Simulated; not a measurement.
# AlSiH4OF: results and run times by method

AlSiH4OF has 8 atoms, and is taken here with a charge of +1 and with spin multiplicity 2. A run at the CCSD(T)/def2-QZVPP level (374 basis functions) took 59 s, on one NVIDIA H100 GPU and 2 threads of an AMD EPYC 7R13 (Zen 3). Every run below took under five minutes.

Neighbour distances include: Al–F 1.64 Å, Si–O 1.63 Å, Al–O 1.67 Å, Si–H 1.49 Å. Single points, run with an electronic-structure code. Settings: unrestricted.

| Method | Basis | Energy (hartree) | Correlation energy (hartree) | Wall time | Hardware | Notes |
| --- | --- | --- | --- | --- | --- | --- |
| PBE-D4 | def2-TZVPP (202 functions) | −708.79976 | – | 18 s | 2 threads, AMD EPYC 7R13 (Zen 3) |  |
| r²SCAN-D4 | def2-TZVPP (202 functions) | −709.13332 | – | 42 s | 2 threads, AMD EPYC 7R13 (Zen 3) |  |
| B3LYP-D4 | def2-TZVPP (202 functions) | −709.31394 | – | 22 s | 2 threads, AMD EPYC 7R13 (Zen 3) |  |
| PBE0-D4 | def2-TZVPP (202 functions) | −708.83681 | – | 20 s | 2 threads, AMD EPYC 7R13 (Zen 3) |  |
| ωB97M-V | def2-TZVPP (202 functions) | −709.15316 | – | 53 s | 2 threads, AMD EPYC 7R13 (Zen 3) |  |
| B2PLYP | def2-TZVPP (202 functions) | −708.91203 | – | 42 s | 2 threads, AMD EPYC 7R13 (Zen 3) | 12 frozen orbitals |
| CCSD(T) | def2-TZVPP (202 functions) | −708.07818 | −0.70541 | 8.5 s | 1 × NVIDIA H100 + 2 threads, AMD EPYC 7R13 (Zen 3) | 12 frozen orbitals |
| CCSD(T) | def2-QZVPP (374 functions) | −708.15792 | −0.75872 | 59 s | 1 × NVIDIA H100 + 2 threads, AMD EPYC 7R13 (Zen 3) | 12 frozen orbitals |

No ratio to PBE-D4/def2-TZVPP is drawn for the higher levels, because of different hardware or settings or searches for a lower state. The T1 diagnostic reaches 0.069, so coupled cluster is less dependable here than usual.

The CCSD(T)/def2-QZVPP run was launched with `dft run in.yaml --threads 2 --pin off --events-out ev --progress --plain --max-ram 22528MiB --backend cuda --devices 0, --max-vram 18GiB`.

Each time is the wall time of a single run on a host shared with other jobs, which makes it rough. Other jobs may have used the GPU too. The times of the program are those of a development build of December 2026. Unless noted, its times include a search for a lower state from other starts. Results belong to these settings; their convergence is not shown here.
